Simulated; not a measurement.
# Timings for Ba8Zr8ZnO24: r²SCAN and HSE06

The system is a supercell of composition Ba8Zr8ZnO24 with a charge of +2 per cell. A run at the HSE06 level (41 atoms, 1×1×1 shifted k mesh) needed 2.3 min, on 8 threads of an Intel Xeon Platinum 8259CL (Cascade Lake). Every run below took under five minutes.

Cell: 41 atoms, edges of 8.362 Å, angles of 90°, 14.26 Å³ per atom. Single points with forces, populations and analysis of states, run with an electronic-structure code. Settings: a 1×1×1 shifted k mesh; no spin polarisation; symmetry off. Hardware for each run: 8 threads of an Intel Xeon Platinum 8259CL (Cascade Lake).
- r²SCAN (plane waves to 500 eV with PAW): 22 s; gap 4.34 eV, largest force 0.254 eV/Å
- HSE06 (plane waves to 420 eV with PAW): 2.3 min; gap 5.42 eV, largest force 0.115 eV/Å

No cost ratio is given, since the runs differ in settings.

The HSE06 run was launched with `dft run in.yaml --threads 8 --pin off --max-ram 15200MiB --runs-dir r --events-out ev --progress --plain`.

Each time is the wall time of a single run on a shared host, where other jobs can slow it. The program was a development build of December 2026, and later builds may differ in speed. Gaps lie between the cell's highest filled and lowest empty level on the k mesh. The 1×1×1 mesh is coarse, and a denser one would cost more. Results belong to these settings; their convergence is not shown here.
